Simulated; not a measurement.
# How long does CCSD(T) take for CuPH3I?

CuPH3I has 6 atoms, and is taken here as neutral and with spin multiplicity 1. A run at the CCSD(T)/def2-TZVPP level (198 basis functions) needed 52 s, on 4 threads of an Intel Xeon Platinum 8259CL (Cascade Lake), building on an earlier run. Every run below took under a minute.

Neighbour distances: Cu–I 2.42 Å, Cu–P 2.21 Å, P–H 1.42 Å. Single points, run with an electronic-structure code. Settings: no search from other starts; core potential; started from an earlier run. Each run used 4 threads of an Intel Xeon Platinum 8259CL (Cascade Lake).

| Method | Basis | Energy (hartree) | Correlation energy (hartree) | HOMO–LUMO gap (eV) | Wall time | Notes |
| --- | --- | --- | --- | --- | --- | --- |
| LDA | def2-TZVP (150 functions) | −2277.02052 | – | 3.52 | 0.80 s |  |
| revPBE-D4 | def2-TZVP (150 functions) | −2281.37167 | – | 3.52 | 1.2 s |  |
| B97M-V | def2-TZVP (150 functions) | −2281.03429 | – | 3.78 | 5.5 s |  |
| r²SCAN-D4 | def2-TZVP (150 functions) | −2281.56070 | – | 3.93 | 2.2 s |  |
| B3LYP-D4 | def2-TZVP (150 functions) | −2281.65731 | – | 4.89 | 2.0 s |  |
| BHLYP-D4 | def2-TZVP (150 functions) | −2281.37101 | – | 7.04 | 2.2 s |  |
| PBE0-D4 | def2-TZVP (150 functions) | −2281.12081 | – | 5.31 | 2.0 s |  |
| B2PLYP | def2-TZVP (150 functions) | −2280.88178 | – | – | 3.3 s | 18 frozen orbitals |
| MP2 | def2-TZVP (150 functions) | −2279.26721 | −1.10228 | – | 2.0 s | 18 frozen orbitals |
| RPA@PBE | def2-TZVP (150 functions) | −2279.54604 | −1.45761 | – | 2.8 s | 18 frozen orbitals |
| CCSD(T) | def2-TZVPP (198 functions) | −2279.32167 | −1.15469 | – | 52 s | 18 frozen orbitals |

No ratio to LDA/def2-TZVP is drawn for the higher levels, because of different settings or a start from an earlier run.

The CCSD(T)/def2-TZVPP run was launched with `dft run in.yaml --threads 4 --pin off --events-out ev --progress --plain --max-ram 3916MiB`.

Each time is the wall time of a single run on a host shared with other jobs, which makes it rough. The program was a development build of December 2026, and later builds may differ in speed. Results belong to these settings; their convergence is not shown here.
